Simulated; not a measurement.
# What PBE and CCSD(T) cost for Al4P3

Al4P3 has 7 atoms, and is taken here as neutral and with spin multiplicity 2. A run at the CCSD(T)/def2-SVP level (126 basis functions) took 52 s, on 4 threads of an Intel Xeon at 2.5 GHz, building on an earlier run. Every run below took under five minutes.

Neighbour distances: P–P 2.49 Å, Al–P 2.23 to 2.55 Å, Al–Al 2.65 to 2.68 Å. Single points, run with an electronic-structure code. Settings: unrestricted; no search from other starts; started from an earlier run. Each run used 4 threads of an Intel Xeon at 2.5 GHz.
- PBE-D4 (def2-TZVP, 259 functions; also forces): 26 s; energy −1992.93151 hartree, dipole 1.60 D
- r²SCAN-D4 (def2-TZVP, 259 functions): 49 s; energy −1993.72579 hartree
- BHLYP-D4 (def2-TZVP, 259 functions): 54 s; energy −1993.89353 hartree
- PBE0-D4 (def2-TZVP, 259 functions): 68 s; energy −1993.08408 hartree
- CCSD(T) (def2-SVP, 126 functions; 35 frozen orbitals): 52 s; energy −1989.91545 hartree, correlation energy −0.63973 hartree

No ratio to PBE-D4/def2-TZVP is drawn for the higher levels, since the runs differ in settings. ⟨S²⟩ of the unrestricted determinant reaches 0.93, against 0.75 for a pure spin state.

The CCSD(T)/def2-SVP run was launched with `dft run in.yaml --threads 4 --pin off --events-out ev --progress --plain --max-ram 4787MiB`.

Times are wall-clock times, each measured once on a shared host, where other jobs can slow it. The program was a development build of December 2026, and later builds may differ in speed. The results hold for the settings shown, and need not be converged.
